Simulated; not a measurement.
# Timings for InBGeNH2: r²SCAN, CCSD(T) and more

InBGeNH2 has 6 atoms, and is taken here with a charge of +1 and with spin multiplicity 1. A run at the CCSD(T)/def2-SVP level (96 basis functions) took 9.3 s, on 1 thread of an Intel Xeon 6975P-C (Granite Rapids).

Neighbour distances: Ge–N 1.72 Å, B–N 1.40 Å, B–H 1.20 to 1.24 Å. No bond of normal length joins BGeNH2 and In, which come within 2.43 Å. Single points, computed with an electronic-structure code. Settings: core potential. Hardware for each run: 1 thread of an Intel Xeon 6975P-C (Granite Rapids).

| Method | Basis | Energy (hartree) | Correlation energy (hartree) | HOMO–LUMO gap (eV) | Wall time | Notes |
| --- | --- | --- | --- | --- | --- | --- |
| PBE0 | def2-TZVPD (202 functions) | −2347.41800 | – | 4.97 | 11 s | also forces |
| MP2 | def2-TZVPP (188 functions) | −2345.52585 | −0.78240 | – | 7.8 s | 15 frozen orbitals |
| CCSD(T) | def2-SVP (96 functions) | −2344.93763 | −0.55451 | – | 9.3 s | 15 frozen orbitals |

No ratio to PBE0/def2-TZVPD is drawn for MP2/def2-TZVPP or CCSD(T)/def2-SVP, since the runs differ in settings.

Another geometry was used too. Neighbour distances: Ge–N 1.67 Å, B–N 1.37 Å, B–H 1.21 Å. No bond of normal length joins BGeNH2 and In, which come within 2.71 Å. Single point, computed with an electronic-structure code. Settings: def2-SVP (96 functions); no search from other starts; core potential. r²SCAN-D4 took 1.9 s on 1 thread of an Intel Xeon 6975P-C (Granite Rapids). Result: energy −2347.42715 hartree, HOMO–LUMO gap 2.82 eV.

The CCSD(T)/def2-SVP run was launched with `dft run input.yaml --threads 1 --pin off --max-ram 2610MiB --events-out events.jsonl --progress --plain --runs-dir runs`.

Times are wall-clock times, each measured once on a shared host, where other jobs can slow it. The times of the program are those of a development build of December 2026. Unless noted, its times include a search for a lower state from other starts. Results belong to these settings; their convergence is not shown here.
